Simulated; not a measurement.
# What LDA and CCSD(T) cost for AlSi2H6Cl

AlSi2H6Cl (SMILES [AlH2][SiH]([SiH3])Cl) has 10 atoms, and is taken here as neutral and with spin multiplicity 1. A run at the CCSD(T)/def2-TZVPP level (252 basis functions) needed 8.1 min, on 2 threads of an Arm Neoverse V1.

Neighbour distances include: Si–Cl 2.08 Å, Si–Si 2.34 Å, Al–Si 2.46 Å, Si–H 1.49 Å. Single points, computed with an electronic-structure code. Each run used 2 threads of an Arm Neoverse V1.

| Method | Basis | Energy (hartree) | Correlation energy (hartree) | HOMO–LUMO gap (eV) | Dipole (D) | Wall time | Notes |
| --- | --- | --- | --- | --- | --- | --- | --- |
| LDA | def2-TZVPP (252 functions) | −1280.36522 | – | 3.05 | – | 2.4 s |  |
| BLYP-D4 | def2-TZVPP (252 functions) | −1285.28402 | – | 3.18 | – | 3.9 s |  |
| B97M-V | def2-TZVPP (252 functions) | −1284.96664 | – | 3.55 | – | 21 s |  |
| r²SCAN-D4 | def2-TZVPP (252 functions) | −1285.17170 | – | 3.66 | 1.36 | 9.5 s | also forces |
| HSE06-D4 | def2-TZVPP (252 functions) | −1284.74995 | – | 4.23 | – | 7.5 s |  |
| LC-ωPBE | def2-TZVPP (252 functions) | −1284.89378 | – | 9.49 | – | 5.5 s |  |
| PBE0-D4 | def2-TZVPP (252 functions) | −1284.77808 | – | 4.99 | – | 6.5 s |  |
| B2PLYP | def2-TZVPP (252 functions) | −1284.78655 | – | – | – | 11 s | 20 frozen orbitals |
| MP2 | def2-QZVPP (460 functions) | −1283.44591 | −0.56103 | – | – | 35 s | 20 frozen orbitals |
| RPA@PBE | def2-TZVPP (252 functions) | −1283.77256 | −0.98677 | – | – | 9.0 s | 20 frozen orbitals |
| CCSD(T) | def2-TZVPP (252 functions) | −1283.45769 | −0.61048 | – | – | 8.1 min | 20 frozen orbitals |

With matching settings and hardware, B2PLYP/def2-TZVPP took about 4.5 times as long as LDA/def2-TZVPP, RPA@PBE/def2-TZVPP about 3.8 times and CCSD(T)/def2-TZVPP about 210 times. No ratio to LDA/def2-TZVPP is drawn for r²SCAN-D4/def2-TZVPP or MP2/def2-QZVPP, since the runs differ in settings.

The CCSD(T)/def2-TZVPP run was launched with `dft run in.yaml --threads 2 --pin off --events-out ev --progress --plain --max-ram 4352MiB`.

Times are wall-clock times, each measured once on a host shared with other jobs, which makes it rough. The program was a development build of December 2026, and later builds may differ in speed. Unless noted, its times include a search for a lower state from other starts. The results hold for the settings shown, and need not be converged.
